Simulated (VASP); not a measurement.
# UAs at 2 levels of theory: results, times and hardware

The system is a crystal of composition UAs. A run at the HSE06 level (2 atoms, 6×6×6 k mesh) needed 2.8 h in VASP, on one NVIDIA H100 GPU and 1 MPI rank on an AMD EPYC 7R13 (Zen 3).

Cell: 2 atoms, space group Pm-3m, edges of 3.677 Å, angles of 90°, 24.86 Å³ per atom. Single points with populations, computed with VASP 6.6.1. Settings: spin-polarised.

| Method | Basis | k mesh | Gap (eV) | Pressure (GPa) | Net moment (μB) | Wall time | Hardware | Notes |
| --- | --- | --- | --- | --- | --- | --- | --- | --- |
| PBE+U | PAW (As, U), 500 eV | 10×10×10 | none | −2.5 | 3.04 | 7.8 min | 1 MPI rank, Intel Xeon Platinum 8488C (Sapphire Rapids) | U = 4 eV on U; symmetry off; also fields on a grid |
| HSE06 | PAW (As, U), 450 eV | 6×6×6 | none | −9.4 | 2.99 | 2.8 h | 1 × NVIDIA H100 + 1 MPI rank, AMD EPYC 7R13 (Zen 3) |  |

No cost ratio is given, since the runs differ in hardware and settings. The time of HSE06 includes a first step with PBE, which took 80 s.

Each step of the HSE06 run was launched with `mpirun -np 1 vasp_std > vasp.out`.

Times are wall-clock times, each measured once on a shared host, where other jobs can slow it. Other jobs may have used the GPU too. Some runs may not have reached the lowest state. Results belong to these settings; their convergence is not shown here.
